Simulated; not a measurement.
# How long does CCSD(T) take for GaSiNH6F?

GaSiNH6F (SMILES [NH3+][GaH][SiH2]F) has 10 atoms, and is taken here with a charge of +1 and with spin multiplicity 1. A run at the CCSD(T)/def2-SVP level (108 basis functions) took 35 s, on 1 thread of an Intel Xeon at 2.5 GHz (Skylake/Cascade Lake). Every run below took under a minute.

Neighbour distances include: Ga–Si 2.44 Å, Ga–N 2.13 Å, Si–F 1.63 Å, Ga–H 1.56 Å. Single points, computed with an electronic-structure code. Each one ran with 1 thread of an Intel Xeon at 2.5 GHz (Skylake/Cascade Lake).

| Method | Basis | Energy (hartree) | Correlation energy (hartree) | HOMO–LUMO gap (eV) | Wall time | Notes |
| --- | --- | --- | --- | --- | --- | --- |
| PBE0 | def2-TZVPD (228 functions) | −2371.92540 | – | 5.84 | 30 s | also forces |
| MP2 | def2-TZVPP (236 functions) | −2370.31641 | −0.80914 | – | 23 s | 16 frozen orbitals |
| CCSD(T) | def2-SVP (108 functions) | −2369.66799 | −0.71292 | – | 35 s | 16 frozen orbitals |

No ratio to PBE0/def2-TZVPD is drawn for MP2/def2-TZVPP or CCSD(T)/def2-SVP, since the runs differ in settings.

Another geometry was used too. Neighbour distances include: Ga–Si 2.46 Å, Ga–N 2.26 Å, Si–F 1.63 Å, Ga–H 1.62 Å. Single point, computed with an electronic-structure code. Settings: def2-SVP (108 functions); no search from other starts. r²SCAN-D4 took 6.9 s on 1 thread of an Intel Xeon at 2.5 GHz (Skylake/Cascade Lake). Result: energy −2371.79496 hartree, HOMO–LUMO gap 4.32 eV.

The CCSD(T)/def2-SVP run was launched with `dft run input.yaml --threads 1 --pin off --max-ram 2610MiB --events-out events.jsonl --progress --plain --runs-dir runs`.

Times are wall-clock times, each measured once on a host shared with other jobs, which makes it rough. The times of the program are those of a development build of December 2026. Unless noted, its times include a search for a lower state from other starts. Results belong to these settings; their convergence is not shown here.
